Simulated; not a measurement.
# What PBE and CCSD(T) cost for C4ClCoO4

C4ClCoO4 has 10 atoms, and is taken here as neutral and with spin multiplicity 1. A run at the CCSD(T)/def2-SVP level (161 basis functions) finished in 2.0 min, on 4 threads of an Arm Neoverse V1, building on an earlier run.

Neighbour distances: Co–Cl 2.28 Å, Co–C 1.75 to 1.81 Å, C–O 1.14 to 1.15 Å. Single points, computed with an electronic-structure code. Settings: no search from other starts. Each one ran with 4 threads of an Arm Neoverse V1.

| Method | Basis | Energy (hartree) | Correlation energy (hartree) | HOMO–LUMO gap (eV) | Dipole (D) | Wall time | Notes |
| --- | --- | --- | --- | --- | --- | --- | --- |
| PBE-D4 | def2-TZVP (330 functions) | −2295.76704 | – | 2.31 | – | 4.6 s | started from an earlier run |
| B97M-V | def2-TZVP (330 functions) | −2296.11113 | – | 2.88 | – | 18 s | started from an earlier run |
| r²SCAN-D4 | def2-TZVP (330 functions) | −2296.37227 | – | 2.66 | 2.83 | 12 s | started from an earlier run; also forces |
| HF | 6-31G (112 functions) | −2291.24482 | – | 12.27 | – | 1.2 s |  |
| B3LYP-D4 | 6-31G (112 functions) | −2296.04754 | – | 4.46 | – | 2.7 s |  |
| PBE0-D4 | def2-TZVP (330 functions) | −2295.70965 | – | 5.11 | – | 12 s | started from an earlier run |
| r²SCAN0-D4 | def2-TZVP (330 functions) | −2296.17526 | – | 5.44 | – | 16 s | started from an earlier run |
| MP2 | def2-TZVP (330 functions) | −2294.41919 | −2.49776 | – | – | 18 s | 18 frozen orbitals; started from an earlier run |
| RPA@PBE | def2-TZVP (330 functions) | −2295.25273 | −3.58444 | – | – | 17 s | 18 frozen orbitals; started from an earlier run |
| CCSD(T) | def2-SVP (161 functions) | −2292.98925 | −1.96193 | – | – | 2.0 min | 18 frozen orbitals; started from an earlier run |

With matching settings and hardware, B3LYP-D4/6-31G took about 2.1 times as long as HF/6-31G. No ratio to HF/6-31G is drawn for the other higher levels, since the runs differ in settings. The T1 diagnostic reaches 0.045, so coupled cluster is less dependable here than usual.

The CCSD(T)/def2-SVP run was launched with `dft run in.yaml --threads 4 --pin off --events-out ev --progress --plain --max-ram 4787MiB`.

Each time is the wall time of a single run on a shared host, where other jobs can slow it. The times of the program are those of a development build of December 2026. Results belong to these settings; their convergence is not shown here.
